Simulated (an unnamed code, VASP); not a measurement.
How long does HSE06 take for SiC5N8?

The system is a crystal of composition SiC5N8. A run at the HSE06 level (14 atoms, 4×6×4 k mesh) finished in 80 s in the unnamed code, on one NVIDIA H100 GPU and 2 threads of an AMD EPYC 7R13 (Zen 3).

Cell: 14 atoms, space group Pm, edges of 6.725, 2.493 and 6.555 Å, angles of 90°, 119.9° and 90°, 6.80 Å³ per atom. Single points with forces, stress and bands on a path, run with the unnamed code. Settings: no spin polarisation. Each one ran with one NVIDIA H100 GPU and 2 threads of an AMD EPYC 7R13 (Zen 3).

Method  Basis        k mesh  Gap (eV)  Pressure (GPa)  Largest force (eV/Å)  Wall time  Notes
PBE     PAW, 420 eV  4×10×4  2.82      5.8             0.407                 17 s       also fields on a grid
r²SCAN  PAW, 500 eV  4×10×4  3.32      0.0             0.002                 8.2 s
HSE06   PAW, 420 eV  4×6×4   4.28      −5.2            0.314                 80 s
PBE0    PAW, 420 eV  4×6×4   5.06      −5.3            0.308                 88 s

No ratio to PBE is drawn for r²SCAN, HSE06 or PBE0, since the runs differ in settings.

Starting cell: 14 atoms, space group Pm, edges of 6.587, 2.504 and 6.675 Å, angles of 90°, 118.6° and 90°, 6.90 Å³ per atom. Relaxation of cell and atoms, run with VASP 6.6.1. Settings: plane waves to 660 eV with PAW (C, N, Si); a 4×10×4 k mesh; no spin polarisation; r²SCAN. Result: relaxed volume 6.81 Å³/atom, gap 3.32 eV.

r²SCAN includes a first relaxation with PBE.

Each step of the r²SCAN (VASP) run was launched with:
    mpirun -np 1 vasp_std > vasp.out

Each time is the wall time of a single run on a host shared with other jobs, which makes it rough. Other jobs may have used the GPU too. The unnamed code was a development build of December 2026, and later builds may differ in speed. Gaps are read on the k mesh, which can miss the band edges. Results belong to these settings; their convergence is not shown here.
